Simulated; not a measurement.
# CH7Ge2: results and run times by method

CH7Ge2 (SMILES [GeH2+][CH2][GeH3]) has 10 atoms, and is taken here with a charge of +1 and with spin multiplicity 1. A run at the r²SCAN-D4/def2-SVP level (113 basis functions) finished in 2.3 s, on 2 threads of an Arm Neoverse V1. Every run below took under ten seconds.

Neighbour distances: Ge–C 1.92 to 2.07 Å, Ge–H 1.49 to 1.52 Å, C–H 1.09 Å. Single points, computed with an electronic-structure code. Each one ran with 2 threads of an Arm Neoverse V1.
- r²SCAN-D4 (def2-SVP, 113 functions; no search from other starts): 2.3 s; energy −4195.41424 hartree
- HF (STO-3G, 48 functions): 0.26 s; energy −4144.81295 hartree

No cost ratio is given, since the runs differ in settings.

The r²SCAN-D4/def2-SVP run was launched with `dft run input.yaml --threads 2 --pin off --max-ram 4350MiB --events-out events.jsonl --progress --plain --runs-dir runs`.

Each time is the wall time of a single run on a shared host, where other jobs can slow it. The program was a development build of December 2026, and later builds may differ in speed. Unless noted, its times include a search for a lower state from other starts. The results hold for the settings shown, and need not be converged.
